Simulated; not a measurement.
C2H6O3W at 2 levels of theory: results, times and hardware

C2H6O3W has 12 atoms, and is taken here as neutral and with spin multiplicity 1. A run at the CCSD(T)/def2-SVP level (132 basis functions) needed 80 s, on 2 threads of an Arm Neoverse V1. Every run below took under five minutes.

Neighbour distances include: W–O 1.69 to 1.90 Å, W–C 1.89 Å, C–O 1.40 Å, O–H 0.96 Å. Single points, run with an electronic-structure code. Settings: core potential. Hardware for each run: 2 threads of an Arm Neoverse V1.

Method   Basis                       Energy (hartree)  Correlation energy (hartree)  Wall time  Notes
MP2      def2-TZVPP (295 functions)  −371.99016        −1.57702                      15 s       5 frozen orbitals
CCSD(T)  def2-SVP (132 functions)    −371.27071        −1.26470                      80 s       5 frozen orbitals

No cost ratio is given, since the runs differ in settings.

The CCSD(T)/def2-SVP run was launched with:
    dft run input.yaml --threads 2 --pin off --max-ram 6090MiB --events-out events.jsonl --progress --plain --runs-dir runs

Times are wall-clock times, each measured once on a host shared with other jobs, which makes it rough. The program was a development build of December 2026, and later builds may differ in speed. Unless noted, its times include a search for a lower state from other starts. Results belong to these settings; their convergence is not shown here.
